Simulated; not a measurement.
# Timings for C2HFO: r²SCAN, CCSD(T) and more

C2HFO (SMILES O[C+]=[C]F) has 5 atoms, and is taken here with a charge of +1 and with spin multiplicity 2. A run at the CCSD(T)/def2-SVP level (61 basis functions) needed 9.0 s, on 1 thread of an AMD EPYC 7R43 (Zen 3). Every run below took under a minute.

Neighbour distances: C–F 1.24 Å, C–O 1.26 Å, C–C 1.24 Å, O–H 0.99 Å. Single points, computed with an electronic-structure code. Settings: unrestricted. Each one ran with 1 thread of an AMD EPYC 7R43 (Zen 3).
- MP2 (def2-TZVPP, 138 functions; 4 frozen orbitals): 11 s; energy −251.00403 hartree, correlation energy −0.73590 hartree
- CCSD(T) (def2-SVP, 61 functions; 4 frozen orbitals): 9.0 s; energy −250.58253 hartree, correlation energy −0.62596 hartree

No ratio is drawn from the two times, since the runs differ in settings.

Another geometry was used too. Neighbour distances: C–F 1.24 Å, C–O 1.23 Å, C–C 1.24 Å, O–H 0.99 Å. Single point, run with an electronic-structure code. Settings: def2-SVP (61 functions); unrestricted; no search from other starts. r²SCAN-D4 took 4.2 s on 1 thread of an AMD EPYC 7R43 (Zen 3). Result: energy −251.07954 hartree.

The CCSD(T)/def2-SVP run was launched with `dft run input.yaml --threads 1 --pin off --max-ram 2610MiB --events-out events.jsonl --progress --plain --runs-dir runs`.

Times are wall-clock times, each measured once on a shared host, where other jobs can slow it. The program was a development build of December 2026, and later builds may differ in speed. Unless noted, its times include a search for a lower state from other starts. Results belong to these settings; their convergence is not shown here.
